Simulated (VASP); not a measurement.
# How long does r²SCAN take for Zr?

The system is a crystal of composition Zr. A run at the r²SCAN level (4 atoms, 6×6×4 k mesh) needed 5.9 min in VASP, with 1 MPI rank on an Intel Xeon 6975P-C (Granite Rapids).

Cell: 4 atoms, space group Cmce, edges of 5.995, 5.995 and 4.770 Å, angles of 90°, 90° and 145°, 24.58 Å³ per atom. Single points with forces and stress, run with VASP 6.6.1. Settings: plane waves to 520 eV with PAW (Zr_sv); a 6×6×4 k mesh; no spin polarisation.
- PBE: 4.7 min with 1 MPI rank on an Intel Xeon Platinum 8259CL (Cascade Lake); no gap, pressure 11.5 GPa, largest force 4.538 eV/Å
- r²SCAN: 5.9 min with 1 MPI rank on an Intel Xeon 6975P-C (Granite Rapids); no gap, pressure 9.6 GPa, largest force 4.278 eV/Å

No cost ratio is given, since the runs differ in hardware and settings. The forces show that the atoms are well away from equilibrium. The time of r²SCAN includes a first step with PBE, which took 89 s.

The starting cell is the same as above. Relaxation of cell and atoms, computed with VASP 6.6.1. Settings: plane waves to 600 eV with PAW (Zr_sv); a 6×6×4 k mesh; no spin polarisation. r²SCAN took 1.9 h with 1 MPI rank on an Intel Xeon Platinum 8259CL (Cascade Lake). Result: relaxed volume 23.65 Å³/atom, no gap.

The time of r²SCAN includes a first step with PBE, which took 1.9 min.

Each step of the r²SCAN (single point) run was launched with `mpirun -np 1 vasp_std > vasp.out`.

Times are wall-clock times, each measured once on a shared host, where other jobs can slow it. The results hold for the settings shown, and need not be converged.
